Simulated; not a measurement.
# What LDA and CCSD(T) cost for C2H7GaS

C2H7GaS (SMILES C[S][GaH][CH3]) has 11 atoms, and is taken here as neutral and with spin multiplicity 1. A run at the CCSD(T)/def2-TZVPP level (250 basis functions) needed 2.4 min, on 4 threads of an Intel Xeon Platinum 8375C (Ice Lake).

Neighbour distances include: Ga–S 2.20 Å, Ga–C 1.96 Å, C–S 1.82 Å, Ga–H 1.56 Å. Single points, run with an electronic-structure code. Each one ran with 4 threads of an Intel Xeon Platinum 8375C (Ice Lake).

| Method | Basis | Energy (hartree) | Correlation energy (hartree) | HOMO–LUMO gap (eV) | Dipole (D) | Wall time | Notes |
| --- | --- | --- | --- | --- | --- | --- | --- |
| LDA | def2-TZVPP (250 functions) | −2398.36568 | – | 3.90 | – | 1.8 s |  |
| BLYP-D4 | def2-TZVPP (250 functions) | −2403.57570 | – | 3.94 | – | 2.9 s |  |
| B97M-V | def2-TZVPP (250 functions) | −2403.07843 | – | 4.43 | – | 9.5 s |  |
| r²SCAN-D4 | def2-TZVPP (250 functions) | −2403.45839 | – | 4.51 | 2.18 | 5.5 s | also forces |
| CAM-B3LYP-D4 | def2-TZVPP (250 functions) | −2403.63060 | – | 8.10 | – | 4.0 s |  |
| HSE06-D4 | def2-TZVPP (250 functions) | −2403.04523 | – | 5.16 | – | 7.0 s |  |
| PBE0-D4 | def2-TZVPP (250 functions) | −2403.05902 | – | 5.92 | – | 4.1 s |  |
| B2PLYP | def2-TZVPP (250 functions) | −2402.97181 | – | – | – | 12 s | 16 frozen orbitals |
| MP2 | def2-QZVPP (483 functions) | −2401.77184 | −1.05270 | – | – | 35 s | 16 frozen orbitals |
| RPA@PBE | def2-TZVPP (250 functions) | −2401.87949 | −1.27831 | – | – | 7.0 s | 16 frozen orbitals |
| CCSD(T) | def2-TZVPP (250 functions) | −2401.50586 | −0.84196 | – | – | 2.4 min | 16 frozen orbitals |

On like hardware and at like settings, B2PLYP/def2-TZVPP took about 6.7 times as long as LDA/def2-TZVPP, RPA@PBE/def2-TZVPP about 3.9 times and CCSD(T)/def2-TZVPP about 80 times. No ratio to LDA/def2-TZVPP is drawn for r²SCAN-D4/def2-TZVPP or MP2/def2-QZVPP, since the runs differ in settings.

The CCSD(T)/def2-TZVPP run was launched with `dft run in.yaml --threads 4 --pin off --events-out ev --progress --plain --max-ram 10444MiB`.

Each time is the wall time of a single run on a shared host, where other jobs can slow it. The program was a development build of December 2026, and later builds may differ in speed. Unless noted, its times include a search for a lower state from other starts. The results hold for the settings shown, and need not be converged.
